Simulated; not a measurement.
# SiNH5F2: results and run times by method

SiNH5F2 has 9 atoms, and is taken here as neutral and with spin multiplicity 1. A run at the CCSD(T)/def2-TZVPP level (205 basis functions) needed 18 s, on 4 threads of an AMD EPYC 9R45 (Zen 5). Every run below took under a minute.

Neighbour distances: Si–F 1.59 to 1.62 Å, Si–N 1.84 Å, Si–H 1.47 Å, N–H 1.01 to 1.23 Å. No bond of normal length joins SiNH4F2 and H, which come within 1.12 Å. The geometry comes from a search for a transition state. Single points, computed with an electronic-structure code. Each run used 4 threads of an AMD EPYC 9R45 (Zen 5).

| Method | Basis | Energy (hartree) | Correlation energy (hartree) | HOMO–LUMO gap (eV) | Wall time | Notes |
| --- | --- | --- | --- | --- | --- | --- |
| BLYP-D4 | def2-TZVPP (205 functions) | −547.10374 | – | – | 0.65 s |  |
| PBE-D4 | def2-TZVPP (205 functions) | −546.73010 | – | – | 0.65 s |  |
| B97M-V | def2-TZVPP (205 functions) | −546.98067 | – | – | 1.8 s |  |
| r²SCAN-D4 | def2-TZVPP (205 functions) | −547.00185 | – | – | 1.1 s |  |
| HF | STO-3G (29 functions) | −538.20429 | – | – | 0.10 s |  |
| B3LYP-D4 | def2-TZVPP (205 functions) | −547.17034 | – | – | 0.75 s |  |
| PBE0-D4 | def2-TZVPP (205 functions) | −546.76078 | – | 7.70 | 0.80 s |  |
| ωB97M-V | def2-TZVPP (205 functions) | −547.03488 | – | – | 1.9 s |  |
| B2PLYP | def2-TZVPP (205 functions) | −546.86449 | – | – | 1.3 s | 8 frozen orbitals |
| MP2 | def2-QZVPP (391 functions) | −546.33414 | −0.96071 | – | 4.6 s | 8 frozen orbitals |
| RPA@PBE | def2-TZVPP (205 functions) | −546.68110 | −1.38644 | – | 1.3 s | 8 frozen orbitals |
| CCSD(T) | def2-TZVPP (205 functions) | −546.28541 | −0.93417 | – | 18 s | 8 frozen orbitals |

At the same numerical settings on the same kind of machine, B2PLYP/def2-TZVPP took about 0.74 times as long as B97M-V/def2-TZVPP, RPA@PBE/def2-TZVPP about 0.74 times and CCSD(T)/def2-TZVPP about 10 times. A ratio under one can come from fewer iterations or a quieter host. No ratio to B97M-V/def2-TZVPP is drawn for B3LYP-D4/def2-TZVPP, PBE0-D4/def2-TZVPP or MP2/def2-QZVPP, because of different settings or a very short run.

The CCSD(T)/def2-TZVPP run was launched with `dft run in.yaml --threads 4 --pin off --events-out ev --progress --plain --max-ram 9574MiB`.

Each time is the wall time of a single run on a host shared with other jobs, which makes it rough. The times of the program are those of a development build of December 2026. Unless noted, its times include a search for a lower state from other starts. Results belong to these settings; their convergence is not shown here.
